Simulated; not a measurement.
C2H4OS2 at 8 levels of theory: results, times and hardware

C2H4OS2 (SMILES SSC1CO1) has 9 atoms, and is taken here as neutral and with spin multiplicity 1. A run at the CCSD(T)/def2-TZVPP level (233 basis functions) finished in 2.0 min, on 4 threads of an Arm Neoverse V1.

Neighbour distances include: S–S 2.04 Å, C–S 1.78 Å, C–O 1.41 to 1.42 Å, C–C 1.46 Å. Single points, computed with an electronic-structure code. Hardware for each run: 4 threads of an Arm Neoverse V1.

Method     Basis                       Energy (hartree)  Correlation energy (hartree)  HOMO–LUMO gap (eV)  Dipole (D)  Wall time  Notes
PBE-D4     def2-TZVPP (233 functions)  −949.76312        –                             4.31                1.29        2.5 s      also forces
r²SCAN-D4  def2-TZVPP (233 functions)  −950.13612        –                             4.77                1.36        5.5 s      also forces
PBE0-D4    def2-TZVPP (233 functions)  −949.82900        –                             6.53                –           3.1 s
ωB97M-V    def2-TZVPP (233 functions)  −950.17129        –                             10.78               1.31        11 s       also forces
ωB97X-V    def2-TZVPP (233 functions)  −950.10249        –                             11.10               –           7.5 s
B2PLYP     def2-TZVPP (233 functions)  −949.89459        –                             –                   –           5.5 s      13 frozen orbitals
MP2        def2-QZVPP (431 functions)  −949.03725        −0.98584                      –                   –           19 s       13 frozen orbitals
CCSD(T)    def2-TZVPP (233 functions)  −949.02174        −1.00009                      –                   –           2.0 min    13 frozen orbitals

At the same numerical settings on the same kind of machine, r²SCAN-D4/def2-TZVPP took about 2.2 times as long as PBE-D4/def2-TZVPP, and ωB97M-V/def2-TZVPP about 4.5 times. No ratio to PBE-D4/def2-TZVPP is drawn for the other higher levels, since the runs differ in settings.

The CCSD(T)/def2-TZVPP run was launched with:
    dft run in.yaml --threads 4 --pin off --events-out ev --progress --plain --max-ram 10444MiB

Each time is the wall time of a single run on a shared host, where other jobs can slow it. The program was a development build of December 2026, and later builds may differ in speed. Unless noted, its times include a search for a lower state from other starts. Results belong to these settings; their convergence is not shown here.
